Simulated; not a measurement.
# The cost of calculations on C4H12Si2

C4H12Si2 (SMILES [SiH3]C1CC([SiH3])C1) has 18 atoms, and is taken here as neutral and with spin multiplicity 1. A run at the CCSD(T)/def2-SVP level (152 basis functions) needed 79 s, on 2 threads of an Intel Xeon at 2.5 GHz (Skylake/Cascade Lake). Every run below took under five minutes.

Neighbour distances: Si–C 1.88 Å, C–C 1.55 Å, Si–H 1.50 Å, C–H 1.10 Å. Single points, computed with an electronic-structure code. Each one ran with 2 threads of an Intel Xeon at 2.5 GHz (Skylake/Cascade Lake).
- MP2 (def2-TZVPP, 376 functions; 14 frozen orbitals): 49 s; energy −737.30107 hartree, correlation energy −0.94172 hartree
- CCSD(T) (def2-SVP, 152 functions; 14 frozen orbitals): 79 s; energy −736.87019 hartree, correlation energy −0.88282 hartree

No cost ratio is given, since the runs differ in settings.

Another geometry was used too. Neighbour distances: Si–C 1.90 Å, C–C 1.54 Å, Si–H 1.46 to 1.47 Å, C–H 1.09 Å. Single point, computed with an electronic-structure code. Settings: def2-SVP (152 functions); no search from other starts. r²SCAN-D4 took 2.2 s on 4 threads of an Arm Neoverse V1. Result: energy −738.13465 hartree.

The CCSD(T)/def2-SVP run was launched with `dft run input.yaml --threads 2 --pin off --max-ram 5220MiB --events-out events.jsonl --progress --plain --runs-dir runs`.

Each time is the wall time of a single run on a shared host, where other jobs can slow it. The times of the program are those of a development build of December 2026. Unless noted, its times include a search for a lower state from other starts. The results hold for the settings shown, and need not be converged.
